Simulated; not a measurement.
# C4H8BGa: results and run times by method

C4H8BGa (SMILES B[CH2][Ga]([CH3])[C]#C) has 14 atoms, and is taken here as neutral and with spin multiplicity 1. A run at the CCSD(T)/def2-SVP level (142 basis functions) finished in 14 s, on 2 threads of an Intel Xeon 6975P-C (Granite Rapids). Every run below took under a minute.

Neighbour distances include: Ga–C 1.93 to 2.03 Å, C–C 1.23 Å, B–C 1.52 Å, C–H 1.08 to 1.11 Å. Single points, run with an electronic-structure code. Hardware for each run: 2 threads of an Intel Xeon 6975P-C (Granite Rapids).

| Method | Basis | Energy (hartree) | Correlation energy (hartree) | Wall time | Notes |
| --- | --- | --- | --- | --- | --- |
| MP2 | def2-TZVPP (315 functions) | −2105.05222 | −0.98677 | 8.7 s | 14 frozen orbitals |
| CCSD(T) | def2-SVP (142 functions) | −2104.53197 | −0.91605 | 14 s | 14 frozen orbitals |

No cost ratio is given, since the runs differ in settings.

Another geometry was used too. Neighbour distances include: Ga–C 1.98 to 2.08 Å, C–C 1.21 Å, B–C 1.53 Å, C–H 1.06 to 1.10 Å. Single point, run with an electronic-structure code. Settings: def2-SVP (142 functions); no search from other starts. r²SCAN-D4 took 1.5 s on 2 threads of an Intel Xeon 6975P-C (Granite Rapids). Result: energy −2106.35493 hartree, HOMO–LUMO gap 4.20 eV.

The CCSD(T)/def2-SVP run was launched with `dft run input.yaml --threads 2 --pin off --max-ram 5220MiB --events-out events.jsonl --progress --plain --runs-dir runs`.

Each time is the wall time of a single run on a host shared with other jobs, which makes it rough. The program was a development build of December 2026, and later builds may differ in speed. Unless noted, its times include a search for a lower state from other starts. The results hold for the settings shown, and need not be converged.
